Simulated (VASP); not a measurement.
# How long does r²SCAN take for ErSi2?

The system is a crystal of composition ErSi2. A run at the r²SCAN level (3 atoms, 8×8×7 k mesh) finished in 14 min in VASP, with 1 MPI rank on an Intel Xeon.

Cell: 3 atoms, space group P6/mmm, edges of 4.070, 4.070 and 3.862 Å, angles of 90°, 90° and 120°, 18.47 Å³ per atom. Single points with forces, stress and populations, computed with VASP 6.6.1. Settings: spin-polarised.
- LDA (plane waves to 600 eV with PAW (Er, Si); 8×8×8 mesh): 7.6 min with 1 MPI rank on an Intel Xeon Platinum 8375C (Ice Lake); no gap, pressure −5.2 GPa, net moment 2.15 μB
- PBE (plane waves to 600 eV with PAW (Er, Si); 8×8×7 mesh): 6.3 min with 1 MPI rank on an Intel Xeon Platinum 8375C (Ice Lake); no gap, pressure 0.9 GPa, net moment 2.33 μB
- r²SCAN (plane waves to 800 eV with PAW (Er, Si); 8×8×7 mesh; also fields on a grid): 14 min with 1 MPI rank on an Intel Xeon; no gap, pressure 0.0 GPa, net moment 2.31 μB

No ratio to PBE is drawn for r²SCAN, since the runs differ in hardware and settings. The time of r²SCAN includes a first step with PBE, which took 6.1 min.

Each step of the r²SCAN run was launched with `mpirun -np 1 vasp_std > vasp.out`.

Times are wall-clock times, each measured once on a shared host, where other jobs can slow it. Some runs may not have reached the lowest state. Results belong to these settings; their convergence is not shown here.
